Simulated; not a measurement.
# Timings for GeSiH4SF2: PBE, CCSD(T) and more

GeSiH4SF2 (SMILES F[SiH](F)[S][GeH3]) has 9 atoms, and is taken here as neutral and with spin multiplicity 1. A run at the CCSD(T)/def2-TZVPP level (250 basis functions) needed 2.1 min, on 4 threads of an Intel Xeon Platinum 8488C (Sapphire Rapids). Every run below took under five minutes.

Neighbour distances include: Ge–S 2.25 Å, Si–S 2.09 Å, Si–F 1.59 Å, Ge–H 1.53 Å. Single points, run with an electronic-structure code. Hardware for each run: 4 threads of an Intel Xeon Platinum 8488C (Sapphire Rapids).

| Method | Basis | Energy (hartree) | Correlation energy (hartree) | HOMO–LUMO gap (eV) | Dipole (D) | Wall time | Notes |
| --- | --- | --- | --- | --- | --- | --- | --- |
| PBE-D4 | def2-TZVPP (250 functions) | −2966.25194 | – | 5.24 | 1.23 | 1.8 s | also forces |
| r²SCAN-D4 | def2-TZVPP (250 functions) | −2966.94030 | – | 5.82 | 1.24 | 3.2 s | also forces |
| PBE0-D4 | def2-TZVPP (250 functions) | −2966.37055 | – | 7.37 | – | 2.7 s |  |
| ωB97M-V | def2-TZVPP (250 functions) | −2966.86872 | – | 11.41 | 1.27 | 8.5 s | also forces |
| ωB97X-V | def2-TZVPP (250 functions) | −2966.71625 | – | 11.80 | – | 6.0 s |  |
| B2PLYP | def2-TZVPP (250 functions) | −2966.35955 | – | – | – | 4.4 s | 21 frozen orbitals |
| MP2 | def2-QZVPP (463 functions) | −2964.80919 | −1.38880 | – | – | 17 s | 21 frozen orbitals |
| CCSD(T) | def2-TZVPP (250 functions) | −2964.46810 | −1.12042 | – | – | 2.1 min | 21 frozen orbitals |

At the same numerical settings on the same kind of machine, r²SCAN-D4/def2-TZVPP took about 1.8 times as long as PBE-D4/def2-TZVPP, and ωB97M-V/def2-TZVPP about 4.9 times. No ratio to PBE-D4/def2-TZVPP is drawn for the other higher levels, since the runs differ in settings.

The CCSD(T)/def2-TZVPP run was launched with `dft run in.yaml --threads 4 --pin off --events-out ev --progress --plain --max-ram 10444MiB`.

Times are wall-clock times, each measured once on a shared host, where other jobs can slow it. The program was a development build of December 2026, and later builds may differ in speed. Unless noted, its times include a search for a lower state from other starts. The results hold for the settings shown, and need not be converged.
